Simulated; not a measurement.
# Timings for ZnS: PBE, CCSDT(Q) and more

ZnS has 2 atoms, and is taken here with a charge of +1 and with spin multiplicity 4, which need not be its ground state. A run at the CCSDT(Q)/def2-TZVPP level (106 basis functions) finished in 2.8 min, on one NVIDIA H100 GPU and 2 threads of an AMD EPYC 7R13 (Zen 3).

Neighbour distances: Zn–S 2.26 Å. Single points, computed with an electronic-structure code. Settings: def2-TZVPP (106 functions); unrestricted.

| Method | Energy (hartree) | Correlation energy (hartree) | Wall time | Hardware | Notes |
| --- | --- | --- | --- | --- | --- |
| PBE | −2176.76971 | – | 19 s | 1 × NVIDIA H100 + 2 threads, AMD EPYC 7R13 (Zen 3) |  |
| r²SCAN | −2177.16712 | – | 19 s | 1 × NVIDIA H100 + 2 threads, AMD EPYC 7R13 (Zen 3) | also forces |
| HF | −2175.04351 | – | 3.0 s | 1 thread, AMD EPYC 7R13 (Zen 3) |  |
| B3LYP | −2177.27650 | – | 24 s | 1 × NVIDIA H100 + 2 threads, AMD EPYC 7R13 (Zen 3) |  |
| BHLYP | −2177.17926 | – | 17 s | 1 × NVIDIA H100 + 2 threads, AMD EPYC 7R13 (Zen 3) |  |
| ωB97M-V | −2177.08848 | – | 21 s | 1 × NVIDIA H100 + 2 threads, AMD EPYC 7R13 (Zen 3) | also forces |
| B2PLYP | −2176.80678 | – | 23 s | 1 × NVIDIA H100 + 2 threads, AMD EPYC 7R13 (Zen 3) | 14 frozen orbitals |
| RPA@PBE | −2175.80272 | −0.80945 | 22 s | 1 × NVIDIA H100 + 2 threads, AMD EPYC 7R13 (Zen 3) | 14 frozen orbitals |
| CCSD(T) | −2175.61755 | −0.57402 | 26 s | 1 × NVIDIA H100 + 2 threads, AMD EPYC 7R13 (Zen 3) | 14 frozen orbitals; also forces |
| CCSDT(Q) | −2175.61777 | −0.57424 | 2.8 min | 1 × NVIDIA H100 + 2 threads, AMD EPYC 7R13 (Zen 3) | 14 frozen orbitals |

No ratio to PBE is drawn for the higher levels, because of different settings or searches for a lower state. CCSDT(Q) lies 0.22 millihartree below CCSD(T). A busy host probably lengthened several of these runs.

The CCSDT(Q) run was launched with `dft run in.yaml --threads 2 --pin off --events-out ev --progress --plain --max-ram 24576MiB --backend cuda --devices 0, --max-vram 18GiB`.

Each time is the wall time of a single run on a host shared with other jobs, which makes it rough. Other jobs may have used the GPU too. The times of the program are those of a development build of December 2026. Unless noted, its times include a search for a lower state from other starts. Results belong to these settings; their convergence is not shown here.
